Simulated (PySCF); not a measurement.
# The cost of calculations on CH4O3S

CH4O3S has 9 atoms, and is taken here with a charge of −1 and with spin multiplicity 2. A run at the PBE0-D3(BJ)/ma-def2-TZVP level (205 basis functions) took 25 s in PySCF, on 1 thread of an Arm Neoverse N1. Every run below took under five minutes.

Neighbour distances: S–O 1.45 to 1.63 Å, C–S 1.77 Å, O–H 0.97 Å, C–H 1.10 Å. Single points, computed with PySCF 2.14.0 (with in-house routines). Settings: ma-def2-TZVP (205 functions); unrestricted; density fitting. Each run used 1 thread of an Arm Neoverse N1.
- r²SCAN-D3(BJ): 86 s; energy −664.33314 hartree
- PBE0-D3(BJ): 25 s; energy −664.06586 hartree

No cost ratio is given, since the runs differ in settings. The highest filled level lies above zero in at least one run, where the extra charge is then held only by the finite basis.

Times are wall-clock times, each measured once on a host shared with other jobs, which makes it rough. The results hold for the settings shown, and need not be converged.
